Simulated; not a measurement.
# What PBE and r²SCAN cost for Hg8F15

The system is a supercell of composition Hg8F15 with a charge of +1 per cell. A run at the r²SCAN level (23 atoms, 3×3×3 k mesh) took 38 s, on 1 thread of an Intel Xeon Platinum 8488C (Sapphire Rapids).

Starting cell: 23 atoms, edges of 7.858 Å, angles of 60°, 14.92 Å³ per atom. Relaxation of the atoms, computed with an electronic-structure code. Further output: populations and field gradients. Settings: plane waves to 420 eV with PAW; a 3×3×3 k mesh; no spin polarisation. PBE took 52 s on 1 thread of an Intel Xeon Platinum 8488C (Sapphire Rapids). Result: gap 0.72 eV.

Cell: 23 atoms, edges of 7.858 Å, angles of 60°, 14.92 Å³ per atom. Its atoms' positions may differ from those above. Single point with forces, stress, populations and field gradients, run with an electronic-structure code. Settings: plane waves to 500 eV with PAW; a 3×3×3 k mesh; no spin polarisation. r²SCAN took 38 s on 1 thread of an Intel Xeon Platinum 8488C (Sapphire Rapids). Result: gap 1.23 eV, largest force 0.096 eV/Å.

The r²SCAN run was launched with `dft run input.yaml --threads 1 --pin off --max-ram 3072MiB --backend cpu --events-out ev --progress --plain --runs-dir out`.

Each time is the wall time of a single run on a host shared with other jobs, which makes it rough. The program was a development build of December 2026, and later builds may differ in speed. Gaps lie between the cell's highest filled and lowest empty level on the k mesh. The results hold for the settings shown, and need not be converged.
